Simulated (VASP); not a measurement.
# How long does r²SCAN take for AcTe2?

The system is a crystal of composition AcTe2. A run at the r²SCAN level (3 atoms, 8×8×8 k mesh) finished in 29 min in VASP, with 1 MPI rank on an AMD EPYC (Zen 5).

Cell: 3 atoms, space group R-3m, edges of 6.227 Å, angles of 52.8°, 47.27 Å³ per atom. Single point with forces, stress and fields on a grid, computed with VASP 6.6.1. Settings: plane waves to 800 eV with PAW (Ac, Te); an 8×8×8 k mesh; no spin polarisation. r²SCAN took 29 min with 1 MPI rank on an AMD EPYC (Zen 5). Result: no gap, pressure −3.7 GPa.

The time of r²SCAN includes a first step with PBE, which took 5.9 min.

Another cell: 3 atoms, edges of 6.241, 6.241 and 6.200 Å, angles of 52.8°, 52.8° and 52.6°, 47.27 Å³ per atom. Single point with forces, stress and fields on a grid, run with VASP 6.6.1. Settings: plane waves to 500 eV with PAW (Ac, Te); an 8×8×8 k mesh; no spin polarisation. PBE took 7.0 min with 1 MPI rank on an Intel Xeon. Result: no gap, pressure −3.5 GPa, largest force 0.024 eV/Å.

Each step of the r²SCAN run was launched with `mpirun -np 1 vasp_std > vasp.out`.

Times are wall-clock times, each measured once on a shared host, where other jobs can slow it. The results hold for the settings shown, and need not be converged.
